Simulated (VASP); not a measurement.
How long does r²SCAN take for NiCu3?

The system is a crystal of composition NiCu3. A run at the r²SCAN level (4 atoms, 18×14×10 k mesh) took 25 min in VASP, with 1 MPI rank on an Intel Xeon.

Cell: 4 atoms, space group Pmmm, edges of 2.552, 3.566 and 5.107 Å, angles of 90°, 11.62 Å³ per atom. Single points with forces and stress, computed with VASP 6.6.1. Settings: an 18×14×10 k mesh; no spin polarisation.

Method  Basis                 Gap (eV)  Pressure (GPa)  Largest force (eV/Å)  Wall time  Hardware                                 Notes
PBE     PAW (Cu, Ni), 600 eV  none      0.5             0.006                 6.6 min    1 MPI rank, Intel Xeon (Emerald Rapids)
revPBE  PAW (Cu, Ni), 600 eV  none      4.1             0.004                 6.9 min    1 MPI rank, Intel Xeon (Emerald Rapids)
r²SCAN  PAW (Cu, Ni), 520 eV  none      −6.3            0.037                 25 min     1 MPI rank, Intel Xeon                   also fields on a grid

No ratio to PBE is drawn for r²SCAN, since the runs differ in hardware and settings. The time of r²SCAN includes a first step with PBE, which took 5.7 min.

Each step of the r²SCAN run was launched with:
    mpirun -np 1 vasp_std > vasp.out

Each time is the wall time of a single run on a shared host, where other jobs can slow it. The results hold for the settings shown, and need not be converged.
